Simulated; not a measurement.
As2S at 11 levels of theory: results, times and hardware

As2S has 3 atoms, and is taken here as neutral and with spin multiplicity 1. A run at the CCSD(T)/def2-TZVPP level (138 basis functions) took 10 s, on 4 threads of an Arm Neoverse N1, building on an earlier run. Every run below took under a minute.

Neighbour distances: As–As 2.20 Å, As–S 2.28 to 2.29 Å. Single points, run with an electronic-structure code. Settings: no search from other starts. Each run used 4 threads of an Arm Neoverse N1.

Method        Basis                       Energy (hartree)  Correlation energy (hartree)  HOMO–LUMO gap (eV)  Dipole (D)  Wall time  Notes
PBE-D4        def2-TZVP (133 functions)   −4869.15448       –                             0.79                1.76        1.7 s      started from an earlier run; also forces
revPBE-D4     def2-TZVP (133 functions)   −4869.56974       –                             0.81                –           1.4 s      started from an earlier run
r²SCAN-D4     def2-TZVP (133 functions)   −4869.93493       –                             0.94                –           3.8 s      started from an earlier run
HF            6-31G (67 functions)        −4865.14773       –                             7.16                –           0.70 s
CAM-B3LYP-D4  def2-TZVP (133 functions)   −4870.22390       –                             4.62                –           2.8 s      started from an earlier run
PBE0-D4       def2-TZVP (133 functions)   −4869.30115       –                             2.47                –           2.5 s      started from an earlier run
ωB97M-V       def2-TZVP (133 functions)   −4869.70748       –                             6.33                –           7.0 s      started from an earlier run
PBE-QIDH      def2-TZVP (133 functions)   −4868.56002       –                             –                   –           4.0 s      23 frozen orbitals; started from an earlier run
MP2           def2-TZVP (133 functions)   −4866.63454       −0.68620                      –                   –           2.3 s      23 frozen orbitals; started from an earlier run
RPA@PBE       def2-TZVP (133 functions)   −4866.92118       −1.02639                      –                   –           6.0 s      23 frozen orbitals; started from an earlier run
CCSD(T)       def2-TZVPP (138 functions)  −4866.67816       −0.72977                      –                   –           10 s       23 frozen orbitals; started from an earlier run

No ratio to PBE-D4/def2-TZVP is drawn for the higher levels, since the runs differ in settings.

The CCSD(T)/def2-TZVPP run was launched with:
    dft run in.yaml --threads 4 --pin off --events-out ev --progress --plain --max-ram 3916MiB

Times are wall-clock times, each measured once on a host shared with other jobs, which makes it rough. The times of the program are those of a development build of December 2026. Results belong to these settings; their convergence is not shown here.
